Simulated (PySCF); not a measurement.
# The cost of calculations on CH7Si

CH7Si has 9 atoms, and is taken here as neutral and with spin multiplicity 2. A run at the CCSD(T)/def2-TZVPP level (171 basis functions) finished in 11 min in PySCF, on 2 threads of an Intel Xeon Platinum 8488C (Sapphire Rapids).

Neighbour distances: Si–C 1.87 Å, Si–H 1.49 to 1.55 Å, C–H 1.09 Å. No bond of normal length joins CH6Si and H, which come within 1.34 Å. The geometry comes from a search for a transition state. Single points, computed with PySCF 2.14.0. Settings: def2-TZVPP (171 functions); unrestricted; density fitting. Each run used 2 threads of an Intel Xeon Platinum 8488C (Sapphire Rapids).

| Method | Energy (hartree) | Correlation energy (hartree) | Dipole (D) | Wall time | Notes |
| --- | --- | --- | --- | --- | --- |
| PBE-D4 | −331.51186 | – | 1.34 | 11 s |  |
| SVWN5 | −330.13204 | – | 1.40 | 8.1 s |  |
| r²SCAN-D4 | −331.67584 | – | 1.35 | 21 s |  |
| B3LYP-D4 | −331.76974 | – | 1.34 | 12 s |  |
| PBE0-D4 | −331.55291 | – | 1.28 | 1.8 min |  |
| ωB97M-V | −331.65400 | – | 1.31 | 46 s |  |
| B2PLYP | −331.55794 | – | – | 89 s | 6 frozen orbitals |
| MP2 | −331.12884 | −0.32442 | – | 33 s | 6 frozen orbitals |
| CCSD(T) | −331.18271 | −0.37830 | – | 11 min | 6 frozen orbitals |

With matching settings and hardware, B2PLYP took about 8.2 times as long as PBE-D4, MP2 about 3.0 times and CCSD(T) about 62 times. MP2 gives 86 % of the correlation energy of CCSD(T).

The CCSD(T) run was launched with `python input.py`.

Each time is the wall time of a single run on a shared host, where other jobs can slow it. The results hold for the settings shown, and need not be converged.
